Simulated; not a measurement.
# How long does CCSD(T) take for C2H5AuO?

C2H5AuO (SMILES [AuH-][O+]1CC1) has 9 atoms, and is taken here as neutral and with spin multiplicity 1. A run at the CCSD(T)/def2-TZVP level (163 basis functions) took 2.0 min, on 2 threads of an Intel Xeon at 2.5 GHz (Skylake/Cascade Lake). Every run below took under five minutes.

Neighbour distances include: Au–O 2.25 Å, C–O 1.42 Å, C–C 1.46 Å, Au–H 1.55 Å. Single point, computed with an electronic-structure code. Settings: def2-TZVP (163 functions); core potential. CCSD(T) (3 frozen orbitals) took 2.0 min on 2 threads of an Intel Xeon at 2.5 GHz (Skylake/Cascade Lake). Result: energy −289.34189 hartree, correlation energy −1.03991 hartree.

Another geometry was used too. Neighbour distances include: Au–O 2.32 Å, C–O 1.40 Å, C–C 1.46 Å, Au–H 1.44 Å. Single point, computed with an electronic-structure code. Settings: def2-SVP (99 functions); no search from other starts; core potential. r²SCAN-D4 took 2.5 s on 2 threads of an Intel Xeon at 2.5 GHz (Skylake/Cascade Lake). Result: energy −289.98108 hartree.

The CCSD(T)/def2-TZVP run was launched with `dft run input.yaml --threads 2 --pin off --max-ram 4350MiB --events-out events.jsonl --progress --plain --runs-dir runs`.

Times are wall-clock times, each measured once on a shared host, where other jobs can slow it. The program was a development build of December 2026, and later builds may differ in speed. Unless noted, its times include a search for a lower state from other starts. The results hold for the settings shown, and need not be converged.
